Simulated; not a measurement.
# The cost of calculations on CH4BF3O

CH4BF3O (SMILES FC[OH+][BH-](F)F) has 10 atoms, and is taken here as neutral and with spin multiplicity 1. A run at the CCSD(T)/def2-SVP level (104 basis functions) took 17 s, on 2 threads of an Arm Neoverse V2.

Neighbour distances include: C–F 1.35 Å, C–O 1.40 Å, B–F 1.35 Å, B–O 1.84 Å. Single points, computed with an electronic-structure code. Each one ran with 2 threads of an Arm Neoverse V2.
- MP2 (def2-TZVPP, 242 functions; 6 frozen orbitals): 6.3 s; energy −439.63755 hartree, correlation energy −1.26861 hartree
- CCSD(T) (def2-SVP, 104 functions; 6 frozen orbitals): 17 s; energy −438.84978 hartree, correlation energy −1.02227 hartree

No cost ratio is given, since the runs differ in settings.

Another geometry was used too. Neighbour distances include: C–F 1.36 Å, C–O 1.40 Å, B–F 1.34 Å, B–O 1.87 Å. Single point, computed with an electronic-structure code. Settings: def2-SVP (104 functions); no search from other starts. r²SCAN-D4 took 2.1 s on 2 threads of an Arm Neoverse V2. Result: energy −439.67771 hartree, HOMO–LUMO gap 8.92 eV.

The CCSD(T)/def2-SVP run was launched with `dft run input.yaml --threads 2 --pin off --max-ram 5220MiB --events-out events.jsonl --progress --plain --runs-dir runs`.

Times are wall-clock times, each measured once on a host shared with other jobs, which makes it rough. The program was a development build of December 2026, and later builds may differ in speed. Unless noted, its times include a search for a lower state from other starts. The results hold for the settings shown, and need not be converged.
